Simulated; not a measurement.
# How long does r²SCAN take for Yb2TiZnC2?

The system is a crystal of composition Yb2TiZnC2. A run at the r²SCAN level (6 atoms, 8×8×6 k mesh) finished in 2.8 min, on 1 thread of an Arm Neoverse N1. Every run below took under five minutes.

Cell: 6 atoms, space group P4/mmm, edges of 4.066, 4.066 and 6.588 Å, angles of 90°, 18.15 Å³ per atom. Single points with forces and stress, run with an electronic-structure code. Settings: an 8×8×6 k mesh; no spin polarisation. Hardware for each run: 1 thread of an Arm Neoverse N1.
- PBE (plane waves to 420 eV with PAW; also bands on a path, DOS, Bader charges, populations and fields on a grid): 4.0 min; no gap, pressure 0.0 GPa, largest force 0.000 eV/Å
- r²SCAN (plane waves to 500 eV with PAW): 2.8 min; no gap, pressure −1.3 GPa, largest force 0.057 eV/Å

No cost ratio is given, since the runs differ in settings.

The r²SCAN run was launched with `dft run input.yaml --threads 1 --pin off --max-ram 2560MiB --backend cpu --events-out ev --progress --plain --runs-dir out`.

Times are wall-clock times, each measured once on a host shared with other jobs, which makes it rough. The program was a development build of December 2026, and later builds may differ in speed. Results belong to these settings; their convergence is not shown here.
